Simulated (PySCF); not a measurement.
# What B97-2 and PBE0 cost for C3H9NOSSi

C3H9NOSSi (SMILES CS[SiH2]NC(C)=O) has 16 atoms, and is taken here as neutral and with spin multiplicity 1. An NMR calculation at the PBE0/pcSseg-1 level (178 basis functions) finished in 36 s in PySCF, on 1 thread of an Arm Neoverse V2. Every run below took under a minute.

Neighbour distances include: Si–S 2.14 Å, C–S 1.81 Å, Si–N 1.74 Å, C–O 1.22 Å. NMR calculations, computed with PySCF 2.14.0 (with in-house routines). Settings: density fitting. Each run used 1 thread of an Arm Neoverse V2.
- B97-2 (pcseg-1, 151 functions): 40 s; mean C shielding 125.2 ppm, mean H shielding 28.93 ppm, HOMO–LUMO gap 6.70 eV
- PBE0 (pcSseg-1, 178 functions; also field gradients and fields on a grid): 36 s; mean C shielding 115.5 ppm, mean H shielding 28.68 ppm, HOMO–LUMO gap 6.99 eV

No cost ratio is given, since the runs differ in settings.

Times are wall-clock times, each measured once on a shared host, where other jobs can slow it. The results hold for the settings shown, and need not be converged.
